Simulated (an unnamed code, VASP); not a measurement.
# Cs2PbH4 at 2 levels of theory: results, times and hardware

The system is a crystal of composition Cs2PbH4. A relaxation of cell and atoms at the r²SCAN+rVV10 level (7 atoms, 8×8×8 k mesh) finished in 48 s in the unnamed code, on 4 threads of an Intel Xeon Platinum 8488C (Sapphire Rapids).

Starting cell: 7 atoms, space group R-3m, edges of 10.643 Å, angles of 21.2°, 19.81 Å³ per atom. Relaxation of cell and atoms, run with the unnamed code. Further output: fields on a grid. Settings: plane waves to 500 eV with PAW; an 8×8×8 k mesh; no spin polarisation. r²SCAN+rVV10 took 48 s on 4 threads of an Intel Xeon Platinum 8488C (Sapphire Rapids). Result: relaxed volume 20.46 Å³/atom, no gap.

Another cell: 7 atoms, space group Pmm2, edges of 9.712, 10.680 and 11.326 Å, angles of 19.4°, 31° and 24.6°, 23.19 Å³ per atom. Single point with forces and stress, run with VASP 6.6.1. Settings: plane waves to 500 eV with PAW (Cs_sv, H, Pb_d); a 6×6×6 k mesh; no spin polarisation; PBEsol. Result: no gap, pressure 0.0 GPa, largest force 0.008 eV/Å.

The r²SCAN+rVV10 run was launched with `dft run input.yaml --threads 4 --pin off --max-ram 4608MiB --backend cpu --events-out ev --progress --plain --runs-dir out`.

Times are wall-clock times, each measured once on a shared host, where other jobs can slow it. The unnamed code was a development build of December 2026, and later builds may differ in speed. Results belong to these settings; their convergence is not shown here.
